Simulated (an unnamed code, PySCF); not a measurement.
# What PBE and CCSDTQ cost for AlH2

AlH2 has 3 atoms, and is taken here as neutral and with spin multiplicity 2. A run at the CCSDTQ/aug-cc-pVDZ level (45 basis functions) needed 23 s in the unnamed code, on one NVIDIA H100 GPU and 2 threads of an AMD EPYC 7R13 (Zen 3).

Neighbour distances: Al–H 1.70 Å. Single points, computed with the unnamed code.

| Method | Basis | Energy (hartree) | Correlation energy (hartree) | Dipole (D) | Wall time | Hardware | Notes |
| --- | --- | --- | --- | --- | --- | --- | --- |
| PBE | aug-cc-pVTZ (96 functions) | −243.41017 | – | – | 5.5 s | 1 thread, Intel Xeon at 2.5 GHz | unrestricted |
| r²SCAN | aug-cc-pVDZ (45 functions) | −243.51282 | – | 1.59 | 1.4 s | 1 thread, AMD EPYC 7R13 (Zen 3) | unrestricted; also forces |
| HF | aug-cc-pVTZ (96 functions) | −243.02142 | – | – | 2.3 s | 1 thread, Intel Xeon at 2.5 GHz | unrestricted |
| B3LYP | aug-cc-pVTZ (96 functions) | −243.58048 | – | – | 4.7 s | 1 thread, Intel Xeon at 2.5 GHz | unrestricted |
| r²SCANh | aug-cc-pVTZ (96 functions) | −243.52217 | – | – | 7.0 s | 1 thread, Intel Xeon at 2.5 GHz | unrestricted |
| ωB97X-V | aug-cc-pVTZ (96 functions) | −243.50840 | – | – | 14 s | 1 thread, Intel Xeon at 2.5 GHz | unrestricted |
| B2PLYP | aug-cc-pVTZ (96 functions) | −243.43254 | – | – | 7.5 s | 1 thread, Intel Xeon at 2.5 GHz | 5 frozen orbitals; unrestricted |
| MP2 | 6-31G (17 functions) | −243.00820 | −0.03116 | – | 0.99 s | 1 thread, Intel Xeon at 2.5 GHz | 5 frozen orbitals; unrestricted; also forces |
| RPA@PBE | aug-cc-pVTZ (96 functions) | −243.19282 | −0.18520 | – | 6.5 s | 1 thread, Intel Xeon at 2.5 GHz | 5 frozen orbitals; unrestricted |
| CCSD(T) | aug-cc-pVTZ (96 functions) | −243.11339 | −0.09197 | – | 48 s | 1 thread, Intel Xeon at 2.5 GHz | 5 frozen orbitals; unrestricted; also forces |
| CCSDT(Q) | aug-cc-pVTZ (96 functions) | −243.11406 | −0.09264 | – | 4.0 min | 1 thread, Intel Xeon at 2.5 GHz | 5 frozen orbitals; unrestricted |
| CCSDTQ | aug-cc-pVDZ (45 functions) | −243.09466 | −0.08298 | – | 23 s | 1 × NVIDIA H100 + 2 threads, AMD EPYC 7R13 (Zen 3) | 5 frozen orbitals; unrestricted |
| full CI | 6-31++G** (35 functions) | −243.06901 | – | – | 2.8 s | 1 thread, Intel Xeon 6975P-C (Granite Rapids) | 5 frozen orbitals; restricted open-shell |

No ratio to PBE/aug-cc-pVTZ is drawn for the higher levels, because of different hardware or settings or searches for a lower state. CCSDT(Q)/aug-cc-pVTZ lies 0.67 millihartree below CCSD(T)/aug-cc-pVTZ. A busy host probably lengthened several of these runs.

Another geometry was used too. Neighbour distances: Al–H 1.60 Å. Single points, computed with PySCF 2.14.0. Settings: def2-TZVPPD (82 functions); unrestricted. Each one ran with 1 thread of an Arm Neoverse V2.

| Method | Energy (hartree) | Correlation energy (hartree) | Dipole (D) | Notes |
| --- | --- | --- | --- | --- |
| PBE | −243.42026 | – | 0.41 |  |
| r²SCAN | −243.53407 | – | 0.46 |  |
| PBE0 | −243.44568 | – | 0.43 |  |
| B2PLYP | −243.44320 | – | – | 5 frozen orbitals |
| CCSD(T) | −243.12219 | −0.08874 | – | 5 frozen orbitals |

No ratio to PBE is drawn for the higher levels, since the runs differ in settings.

Neighbour distances: Al–H 1.60 Å. Single points, run with the unnamed code. Hardware for each run: 1 thread of an Arm Neoverse V1.

| Method | Basis | Energy (hartree) | Wall time | Notes |
| --- | --- | --- | --- | --- |
| PBE | aug-cc-pVDZ (45 functions) | −243.41011 | 0.96 s | unrestricted |
| SC-NEVPT2(1,4) | STO-3G (11 functions) | −240.42543 | 0.09 s | frozen core; restricted open-shell; no search from other starts; scalar-relativistic |

No ratio is drawn from the two times, since the runs differ in settings.

The CCSDTQ/aug-cc-pVDZ run was launched with `dft run in.yaml --threads 2 --pin off --events-out ev --progress --plain --max-ram 24576MiB --backend cuda --devices 0, --max-vram 18GiB`.

Times are wall-clock times, each measured once on a shared host, where other jobs can slow it. Other jobs may have used the GPU too. The unnamed code was a development build of December 2026, and later builds may differ in speed. Unless noted, its times include a search for a lower state from other starts. Results belong to these settings; their convergence is not shown here.
